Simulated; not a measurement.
# The cost of calculations on TiS2

The system is a crystal of composition TiS2. A run at the HSE06 level (3 atoms, 6×6×6 k mesh) finished in 3.8 min, on 4 threads of an Arm Neoverse V1. Every run below took under five minutes.

Cell: 3 atoms, space group R-3m, edges of 6.252 Å, angles of 31.7°, 19.95 Å³ per atom. Single points with bands on a path, computed with an electronic-structure code. Settings: no spin polarisation.
- PBE (plane waves to 420 eV with PAW; 8×8×8 mesh; also forces and stress): 1.8 s on 2 threads of an Arm Neoverse V2; no gap, pressure 1.5 GPa, largest force 0.110 eV/Å
- r²SCAN (plane waves to 500 eV with PAW; 8×8×8 mesh; also forces and stress): 5.3 s on 2 threads of an Arm Neoverse V2; gap 0.10 eV, pressure 0.9 GPa, largest force 0.043 eV/Å
- HSE06 (plane waves to 420 eV with PAW; 6×6×6 mesh; also fields on a grid and Wannier functions): 3.8 min on 4 threads of an Arm Neoverse V1; gap 0.56 eV

No ratio to PBE is drawn for r²SCAN or HSE06, since the runs differ in hardware or settings.

The HSE06 run was launched with `dft run input.yaml --threads 4 --pin off --max-ram 3686MiB --backend cpu --events-out ev --progress --plain --runs-dir out`.

Times are wall-clock times, each measured once on a host shared with other jobs, which makes it rough. The program was a development build of December 2026, and later builds may differ in speed. Gaps are read on the k mesh, which can miss the band edges. The results hold for the settings shown, and need not be converged.
